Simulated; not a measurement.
# The cost of calculations on C3H4AlF

C3H4AlF (SMILES C#[C][Al]([CH3])[F]) has 9 atoms, and is taken here as neutral and with spin multiplicity 3, which need not be its ground state. A run at the PBE0/def2-TZVPD level (230 basis functions) needed 44 s, on 2 threads of an Intel Xeon Platinum 8375C (Ice Lake). Every run below took under a minute.

Neighbour distances: Al–F 1.67 Å, Al–C 1.91 to 1.93 Å, C–C 1.23 Å, C–H 1.08 to 1.10 Å. Single point, computed with an electronic-structure code. Settings: def2-TZVPD (230 functions); unrestricted. PBE0 took 44 s on 2 threads of an Intel Xeon Platinum 8375C (Ice Lake). Result: energy −458.60229 hartree.

Another geometry was used too. Neighbour distances: Al–F 1.65 Å, Al–C 1.94 to 1.98 Å, C–C 1.21 Å, C–H 1.05 to 1.09 Å. Single point, computed with an electronic-structure code. Settings: def2-SVP (94 functions); unrestricted; no search from other starts. r²SCAN-D4 took 4.5 s on 2 threads of an Intel Xeon Platinum 8375C (Ice Lake). Result: energy −458.46904 hartree.

The PBE0/def2-TZVPD run was launched with `dft run input.yaml --threads 2 --pin off --max-ram 4350MiB --events-out events.jsonl --progress --plain --runs-dir runs`.

Each time is the wall time of a single run on a host shared with other jobs, which makes it rough. The times of the program are those of a development build of December 2026. Unless noted, its times include a search for a lower state from other starts. The results hold for the settings shown, and need not be converged.
